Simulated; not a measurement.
# How long does r²SCAN take for NaTiSi2O6?

The system is a crystal of composition NaTiSi2O6. A run at the r²SCAN level (20 atoms, 5×5×7 k mesh) finished in 5.4 min, on 4 threads of an Intel Xeon Platinum 8375C (Ice Lake).

Cell: 20 atoms, space group C2/c, edges of 6.576, 6.576 and 5.304 Å, angles of 102.3°, 102.3° and 84.9°, 10.94 Å³ per atom. Single points with forces, stress, populations and field gradients, run with an electronic-structure code. Settings: a 5×5×7 k mesh; spin-polarised. Hardware for each run: 4 threads of an Intel Xeon Platinum 8375C (Ice Lake).
- PBE (plane waves to 550 eV with PAW): 91 s; gap 0.16 eV, pressure 2.9 GPa, largest force 0.012 eV/Å, net moment 2.00 μB
- r²SCAN (plane waves to 500 eV with PAW; also fields on a grid): 5.4 min; gap 0.37 eV, pressure −2.3 GPa, largest force 0.469 eV/Å, net moment 2.00 μB

No ratio is drawn from the two times, since the runs differ in settings.

Starting cell: 20 atoms, space group C2/c, edges of 6.576, 6.576 and 5.304 Å, angles of 102.3°, 102.3° and 84.9°, 10.94 Å³ per atom. Relaxation of cell and atoms, run with an electronic-structure code. Settings: plane waves to 500 eV with PAW (an earlier set); a 3×3×4 k mesh; no spin polarisation. r²SCAN took 70 s on 6 threads of an Arm Neoverse V2. Result: relaxed volume 10.77 Å³/atom, no gap.

The r²SCAN (single point) run was launched with `dft run input.yaml --threads 4 --pin off --max-ram 8192MiB --backend cpu --events-out ev --progress --plain --runs-dir out`.

Times are wall-clock times, each measured once on a shared host, where other jobs can slow it. The times of the program are those of a development build of December 2026. With spin, its times can include a search for a lower state. Gaps are read on the k mesh, which can miss the band edges. Results belong to these settings; their convergence is not shown here.
